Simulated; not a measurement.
# Cs2ScCd2: results and run times by method

The system is a crystal of composition Cs2ScCd2. A run at the r²SCAN level (5 atoms, 8×8×8 k mesh) needed 87 s, on 1 thread of an Intel Xeon Platinum 8488C (Sapphire Rapids).

Cell: 5 atoms, space group Cmmm, edges of 13.643, 13.643 and 3.910 Å, angles of 90°, 90° and 163.4°, 41.51 Å³ per atom. Single points with forces and stress, computed with an electronic-structure code. Settings: an 8×8×8 k mesh; no spin polarisation. Hardware for each run: 1 thread of an Intel Xeon Platinum 8488C (Sapphire Rapids).

| Method | Basis | Gap (eV) | Pressure (GPa) | Largest force (eV/Å) | Wall time | Notes |
| --- | --- | --- | --- | --- | --- | --- |
| PBE | PAW, 420 eV | none | 0.0 | 0.002 | 2.5 min | also bands on a path, DOS, Bader charges, populations and fields on a grid |
| r²SCAN | PAW, 500 eV | none | −0.5 | 0.152 | 87 s |  |

No cost ratio is given, since the runs differ in settings.

The r²SCAN run was launched with `dft run input.yaml --threads 1 --pin off --max-ram 2560MiB --backend cpu --events-out ev --progress --plain --runs-dir out`.

Each time is the wall time of a single run on a host shared with other jobs, which makes it rough. The program was a development build of December 2026, and later builds may differ in speed. Results belong to these settings; their convergence is not shown here.
